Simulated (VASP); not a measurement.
# The cost of calculations on ZrNiF6

The system is a crystal of composition ZrNiF6. A run at the r²SCAN-D3(BJ)+U level (8 atoms, 5×5×5 k mesh) needed 8.9 min in VASP, with 1 MPI rank on an AMD EPYC (Zen 5). Every run below took under ten minutes.

Cell: 8 atoms, space group Fm-3m, edges of 5.651 Å, angles of 60°, 15.95 Å³ per atom. Single points with forces, stress and populations, computed with VASP 6.6.1. Settings: a 5×5×5 k mesh; spin-polarised.
- PBE (plane waves to 600 eV with PAW (F, Ni, Zr_sv)): 3.6 min with 1 MPI rank on an Intel Xeon Platinum 8375C (Ice Lake); gap 1.73 eV, pressure 2.6 GPa, largest force 0.023 eV/Å, net moment 2.00 μB
- r²SCAN-D3(BJ)+U (plane waves to 660 eV with PAW (F, Ni, Zr_sv); U = 5 eV on Ni): 8.9 min with 1 MPI rank on an AMD EPYC (Zen 5); gap 6.99 eV, pressure −0.8 GPa, largest force 0.049 eV/Å, net moment 2.00 μB

No cost ratio is given, since the runs differ in hardware and settings. The time of r²SCAN-D3(BJ)+U includes a first step with PBE, which took 2.8 min.

Each step of the r²SCAN-D3(BJ)+U run was launched with `mpirun -np 1 vasp_std > vasp.out`.

Times are wall-clock times, each measured once on a host shared with other jobs, which makes it rough. Gaps are read on the k mesh, which can miss the band edges. Results belong to these settings; their convergence is not shown here.
